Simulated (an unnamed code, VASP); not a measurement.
# Al16BN15H at 3 levels of theory: results, times and hardware

The system is a supercell of composition Al16BN15H with a charge of −1 per cell. A run at the HSE06 level (33 atoms, 1×1×1 shifted k mesh) needed 10 s in the unnamed code, on 8 threads of an Intel Xeon Platinum 8488C (Sapphire Rapids), building on an earlier run.

Cell: 33 atoms, edges of 6.260, 6.260 and 10.035 Å, angles of 90°, 90° and 120°, 10.32 Å³ per atom. Single points with forces, run with the unnamed code. Settings: a 1×1×1 shifted k mesh; no spin polarisation. Each run used 8 threads of an Intel Xeon Platinum 8488C (Sapphire Rapids).

| Method | Basis | Gap (eV) | Largest force (eV/Å) | Wall time | Notes |
| --- | --- | --- | --- | --- | --- |
| PBE | PAW (an earlier set), 550 eV | 3.72 | 0.020 | 2.1 s |  |
| r²SCAN | PAW (an earlier set), 500 eV | 4.19 | 0.285 | 3.2 s |  |
| HSE06 | PAW (an earlier set), 420 eV | 4.85 | 0.142 | 10 s | started from an earlier run; also populations and analysis of states |

No ratio to PBE is drawn for r²SCAN or HSE06, since the runs differ in settings.

The cell is the same as above. Single points with forces and stress, computed with VASP 6.6.1. Settings: no spin polarisation.

| Method | Basis | k mesh | Largest force (eV/Å) | Hardware | Notes |
| --- | --- | --- | --- | --- | --- |
| PBE | PAW (Al, B, H, N), 520 eV | 1×1×1 | 1.135 | 1 MPI rank, Intel Xeon Platinum 8481C (Sapphire Rapids) | also fields on a grid |
| r²SCAN | PAW (Al, B, H, N), 580 eV | 1×1×1 shifted | 0.245 | 1 MPI rank, Intel Xeon | symmetry off |
| HSE06 | PAW (Al, B, H, N), 520 eV | 1×1×1 shifted | 0.100 | 1 MPI rank, Intel Xeon | PRECFOCK = Fast; symmetry off |

The HSE06 (unnamed code) run was launched with `dft run input.yaml --threads 8 --pin off --max-ram 19783MiB --backend cpu --events-out ev --progress --plain --runs-dir out`.

Each time is the wall time of a single run on a shared host, where other jobs can slow it. The unnamed code was a development build of December 2026, and later builds may differ in speed. Gaps lie between the cell's highest filled and lowest empty level on the k mesh. The 1×1×1 mesh is coarse, and a denser one would cost more. The results hold for the settings shown, and need not be converged.
